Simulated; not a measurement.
What PBE and CCSD(T) cost for CHAs

CHAs has 3 atoms, and is taken here as neutral and with spin multiplicity 1. A run at the CCSD(T)/def2-QZVPP level (176 basis functions) finished in 15 s, on 1 thread of an Arm Neoverse V1. Every run below took under a minute.

Neighbour distances: C–As 1.64 Å, C–H 1.08 Å. Single points, computed with an electronic-structure code. Settings: def2-QZVPP (176 functions). Hardware for each run: 1 thread of an Arm Neoverse V1.

Method   Energy (hartree)  Correlation energy (hartree)  Wall time  Notes
BLYP     −2274.62439       –                             4.8 s      unrestricted
PBE      −2274.19409       –                             3.9 s      unrestricted
B97M-V   −2274.15750       –                             39 s       unrestricted
r²SCAN   −2274.54062       –                             11 s       unrestricted
HF       −2272.64606       –                             11 s       unrestricted
B3LYP    −2274.62155       –                             7.0 s      unrestricted
PBE0     −2274.25026       –                             7.5 s      unrestricted
ωB97M-V  −2274.43195       –                             23 s       unrestricted
B2PLYP   −2274.14009       –                             29 s       15 frozen orbitals; unrestricted
CCSD(T)  −2272.97189       −0.33750                      15 s       15 frozen orbitals

No ratio to PBE is drawn for the higher levels, because of different settings or searches for a lower state. ⟨S²⟩ of the unrestricted determinant reaches 0.79, against 0.00 for a pure spin state.

The CCSD(T) run was launched with:
    dft run in.yaml --threads 1 --pin off --events-out ev --progress --plain --max-ram 2393MiB

Each time is the wall time of a single run on a shared host, where other jobs can slow it. The program was a development build of December 2026, and later builds may differ in speed. Unless noted, its times include a search for a lower state from other starts. Results belong to these settings; their convergence is not shown here.
